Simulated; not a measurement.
# Timings for CH4BS: PBE, CCSD(T) and more

CH4BS has 7 atoms, and is taken here with a charge of −1 and with spin multiplicity 1. A run at the CCSD(T)/def2-TZVPPD level (193 basis functions) needed 36 s, on 2 threads of an Arm Neoverse V2. Every run below took under a minute.

Neighbour distances: B–C 1.37 Å, S–H 1.35 Å, C–H 1.08 to 1.14 Å, B–H 1.18 Å. No bond of normal length joins CH3B and HS, which come within 2.29 Å. Single points, run with an electronic-structure code. Settings: def2-TZVPPD (193 functions). Each one ran with 2 threads of an Arm Neoverse V2.

| Method | Energy (hartree) | Correlation energy (hartree) | HOMO–LUMO gap (eV) | Wall time | Notes |
| --- | --- | --- | --- | --- | --- |
| PBE-D4 | −463.28525 | – | – | 1.7 s |  |
| r²SCAN-D4 | −463.48001 | – | – | 3.4 s |  |
| B3LYP-D4 | −463.59317 | – | – | 2.5 s |  |
| PBE0-D4 | −463.32278 | – | 3.12 | 2.2 s |  |
| ωB97M-V | −463.48614 | – | – | 7.5 s |  |
| CCSD(T) | −462.91638 | −0.53211 | – | 36 s | 7 frozen orbitals |

With matching settings and hardware, r²SCAN-D4 took about 2.0 times as long as PBE-D4, ωB97M-V about 4.4 times and CCSD(T) about 21 times.

The CCSD(T) run was launched with `dft run in.yaml --threads 2 --pin off --events-out ev --progress --plain --max-ram 4352MiB`.

Each time is the wall time of a single run on a shared host, where other jobs can slow it. The times of the program are those of a development build of December 2026. Unless noted, its times include a search for a lower state from other starts. The results hold for the settings shown, and need not be converged.
